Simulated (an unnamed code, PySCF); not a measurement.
# Timings for C2H8InN: CCSD(T) and more

C2H8InN (SMILES [CH3][In]([CH3])[NH2]) has 12 atoms, and is taken here as neutral and with spin multiplicity 1. A run at the CCSD(T)/def2-TZVPP level (255 basis functions) needed 3.7 min in the unnamed code, on 4 threads of an Arm Neoverse V2.

Neighbour distances: In–N 2.02 Å, In–C 2.15 Å, N–H 1.01 Å, C–H 1.09 Å. Single points, computed with the unnamed code. Settings: core potential. Hardware for each run: 4 threads of an Arm Neoverse V2.

| Method | Basis | Energy (hartree) | Correlation energy (hartree) | HOMO–LUMO gap (eV) | Dipole (D) | Wall time | Notes |
| --- | --- | --- | --- | --- | --- | --- | --- |
| LDA | def2-TZVPP (255 functions) | −324.41818 | – | 4.18 | – | 1.1 s |  |
| BLYP-D4 | def2-TZVPP (255 functions) | −325.87093 | – | 4.13 | – | 2.1 s |  |
| B97M-V | def2-TZVPP (255 functions) | −325.96251 | – | 4.51 | – | 9.0 s |  |
| r²SCAN-D4 | def2-TZVPP (255 functions) | −325.96055 | – | 4.74 | 0.24 | 4.7 s | also forces |
| HSE06-D4 | def2-TZVPP (255 functions) | −325.80030 | – | 5.46 | – | 3.1 s |  |
| PBE0-D4 | def2-TZVPP (255 functions) | −325.81041 | – | 6.22 | – | 2.7 s |  |
| ωB97X-V | def2-TZVPP (255 functions) | −325.91042 | – | 10.36 | – | 7.5 s |  |
| B2PLYP | def2-TZVPP (255 functions) | −325.63441 | – | – | – | 5.5 s | 7 frozen orbitals |
| MP2 | def2-QZVPP (493 functions) | −325.21682 | −1.10580 | – | – | 21 s | 7 frozen orbitals |
| RPA@PBE | def2-TZVPP (255 functions) | −325.44120 | −1.38888 | – | – | 7.5 s | 7 frozen orbitals |
| CCSD(T) | def2-TZVPP (255 functions) | −325.04274 | −0.94025 | – | – | 3.7 min | 7 frozen orbitals |

On like hardware and at like settings, B2PLYP/def2-TZVPP took about 4.8 times as long as LDA/def2-TZVPP, RPA@PBE/def2-TZVPP about 6.5 times and CCSD(T)/def2-TZVPP about 190 times. No ratio to LDA/def2-TZVPP is drawn for r²SCAN-D4/def2-TZVPP or MP2/def2-QZVPP, since the runs differ in settings.

Neighbour distances: In–N 2.02 Å, In–C 2.15 Å, N–H 1.01 Å, C–H 1.09 Å. Single points, run with PySCF 2.14.0. Settings: density fitting; core potential. Each run used 2 threads of an AMD EPYC 7R13 (Zen 3).

| Method | Basis | Energy (hartree) | Correlation energy (hartree) | HOMO–LUMO gap (eV) | Dipole (D) | Notes |
| --- | --- | --- | --- | --- | --- | --- |
| PBE-D4 | def2-TZVPP (255 functions) | −325.79297 | – | 4.21 | 0.15 |  |
| r²SCAN-D4 | def2-TZVPP (255 functions) | −325.96070 | – | 4.74 | 0.23 |  |
| PBE0-D4 | def2-TZVPP (255 functions) | −325.81051 | – | 6.22 | 0.29 |  |
| B2PLYP | def2-TZVPP (255 functions) | −325.63443 | – | – | – | 7 frozen orbitals |
| MP2 | def2-TZVPP (255 functions) | −324.98168 | −0.87926 | – | – | 7 frozen orbitals |
| CCSD(T) | def2-TZVP (191 functions) | −325.01667 | −0.91825 | – | – | 7 frozen orbitals |

Neighbour distances at the start: In–N 2.05 Å, In–C 2.23 Å, N–H 1.01 Å, C–H 1.09 Å. Geometry optimisations, run with the unnamed code. Settings: def2-SVP (108 functions); no search from other starts; core potential.

| Method | Energy (hartree) | HOMO–LUMO gap (eV) | Dipole (D) | Wall time | Hardware |
| --- | --- | --- | --- | --- | --- |
| r²SCAN-D4 | −325.78301 | 4.58 | 0.04 | 17 s | 4 threads, Arm Neoverse V2 |
| PBE0-D4 | −325.63879 | 6.16 | 0.02 | 42 s | 2 threads, Arm Neoverse V2 |

No ratio is drawn from the two times, since the runs differ in hardware.

The CCSD(T)/def2-TZVPP run was launched with `dft run in.yaml --threads 4 --pin off --events-out ev --progress --plain --max-ram 10444MiB`.

Times are wall-clock times, each measured once on a shared host, where other jobs can slow it. The unnamed code was a development build of December 2026, and later builds may differ in speed. Unless noted, its times include a search for a lower state from other starts. The results hold for the settings shown, and need not be converged.
